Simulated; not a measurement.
# Timings for MgSe: PBEsol and PBE0

The system is a periodic cell of composition MgSe. A run at the PBE0 level (64 atoms, 1×1×1 k mesh) took 39 s, on one NVIDIA GB300 GPU and 8 threads of an Arm Neoverse V2. Every run below took under a minute.

Cell: 64 atoms, space group P1, edges of 11.874 Å, angles of 90°, 26.16 Å³ per atom. Single points with forces, populations and analysis of states, computed with an electronic-structure code. Settings: plane waves to 420 eV with PAW; a 1×1×1 k mesh; no spin polarisation. Hardware for each run: one NVIDIA GB300 GPU and 8 threads of an Arm Neoverse V2.

| Method | Gap (eV) | Largest force (eV/Å) | Wall time | Notes |
| --- | --- | --- | --- | --- |
| PBEsol | 1.79 | 9.381 | 5.2 s | also stress |
| PBE0 | 3.52 | 9.671 | 39 s |  |

No cost ratio is given, since the runs differ in settings. From PBEsol to PBE0 the gap goes from 1.79 to 3.52 eV. The forces show that the atoms are well away from equilibrium.

The PBE0 run was launched with `dft run in.yaml --threads 8 --pin off --max-ram 118750MiB --runs-dir r --events-out ev --progress --plain --backend cuda --devices 0,`.

Times are wall-clock times, each measured once on a host shared with other jobs, which makes it rough. Other jobs may have used the GPU too. The times of the program are those of a development build of December 2026. Gaps are read on the k mesh, which can miss the band edges. Results belong to these settings; their convergence is not shown here.
